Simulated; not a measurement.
# CH5AlO at 3 levels of theory: results, times and hardware

CH5AlO has 8 atoms, and is taken here as neutral and with spin multiplicity 3, which need not be its ground state. A run at the PBE0-D4/def2-TZVP level (129 basis functions) finished in 1.0 s, on 4 threads of an Intel Xeon 6975P-C (Granite Rapids).

Neighbour distances: Al–O 1.66 Å, C–O 1.39 Å, Al–H 1.58 Å, C–H 1.10 Å. Single points, run with an electronic-structure code. Settings: def2-TZVP (129 functions); unrestricted; no search from other starts. Each run used 4 threads of an Intel Xeon 6975P-C (Granite Rapids).

| Method | Energy (hartree) | Wall time | Notes |
| --- | --- | --- | --- |
| PBE-D4 | −358.39450 | 0.75 s | started from an earlier run |
| r²SCAN-D4 | −358.57610 | 1.2 s | started from an earlier run |
| PBE0-D4 | −358.41076 | 1.0 s |  |

No ratio to PBE-D4 is drawn for r²SCAN-D4 or PBE0-D4, because of different settings or a start from an earlier run.

The PBE0-D4 run was launched with `dft run in.yaml --threads 4 --pin off --events-out ev --progress --plain --max-ram 3916MiB`.

Times are wall-clock times, each measured once on a shared host, where other jobs can slow it. The times of the program are those of a development build of December 2026. The results hold for the settings shown, and need not be converged.
